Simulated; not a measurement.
# The cost of calculations on BeAg2SnSe4

The system is a crystal of composition BeAg2SnSe4. A relaxation of cell and atoms at the r²SCAN+rVV10 level (8 atoms, 6×6×6 k mesh) took 2.3 min, on 4 threads of an Arm Neoverse V1. Every run below took under five minutes.

Starting cell: 8 atoms, space group I-42m, edges of 7.326 Å, angles of 135.5°, 135.5° and 64.7°, 23.80 Å³ per atom. Relaxation of cell and atoms, computed with an electronic-structure code. Settings: plane waves to 500 eV with PAW; a 6×6×6 k mesh; no spin polarisation. r²SCAN+rVV10 took 2.3 min on 4 threads of an Arm Neoverse V1. Result: relaxed volume 24.08 Å³/atom, gap 0.16 eV.

Starting cell: 8 atoms, space group I-42m, edges of 6.928 Å, angles of 131.8°, 131.8° and 70.5°, 22.62 Å³ per atom. Relaxation of cell and atoms, run with an electronic-structure code. Settings: plane waves to 420 eV with PAW; a 6×6×6 k mesh; no spin polarisation. PBEsol took 67 s on 4 threads of an Arm Neoverse V1. Result: relaxed volume 23.80 Å³/atom, no gap.

The r²SCAN+rVV10 run was launched with `dft run input.yaml --threads 4 --pin off --max-ram 4608MiB --backend cpu --events-out ev --progress --plain --runs-dir out`.

Times are wall-clock times, each measured once on a host shared with other jobs, which makes it rough. The program was a development build of December 2026, and later builds may differ in speed. Gaps are read on the k mesh, which can miss the band edges. Results belong to these settings; their convergence is not shown here.
